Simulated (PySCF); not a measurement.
# How long does PBE0 take for C2H11NOSi2?

C2H11NOSi2 (SMILES CCO[SiH2][SiH2]N) has 17 atoms, and is taken here as neutral and with spin multiplicity 1. An NMR calculation at the PBE0/pcSseg-1 level (171 basis functions) finished in 37 s in PySCF, on 1 thread of an Arm Neoverse N1. Every run below took under five minutes.

Neighbour distances include: Si–Si 2.34 Å, Si–O 1.67 Å, Si–N 1.74 Å, C–O 1.41 Å. TDDFT calculation with polarisability, computed with PySCF 2.14.0 (with in-house routines). Settings: def2-SVPD (219 functions); density fitting; continuum solvent, chloroform. CAM-B3LYP (6 singlets) took 74 s on 1 thread of an Arm Neoverse N1. Result: lowest singlet excitation 5.84 eV, HOMO–LUMO gap 9.25 eV.

The geometry is the same as above. NMR calculation, computed with PySCF 2.14.0 (with in-house routines). Settings: pcSseg-1 (171 functions); density fitting; continuum solvent, cyclohexane. PBE0 took 37 s on 1 thread of an Arm Neoverse N1. Result: mean C shielding 142.6 ppm, mean H shielding 28.49 ppm, HOMO–LUMO gap 6.99 eV.

Each time is the wall time of a single run on a host shared with other jobs, which makes it rough. The results hold for the settings shown, and need not be converged.
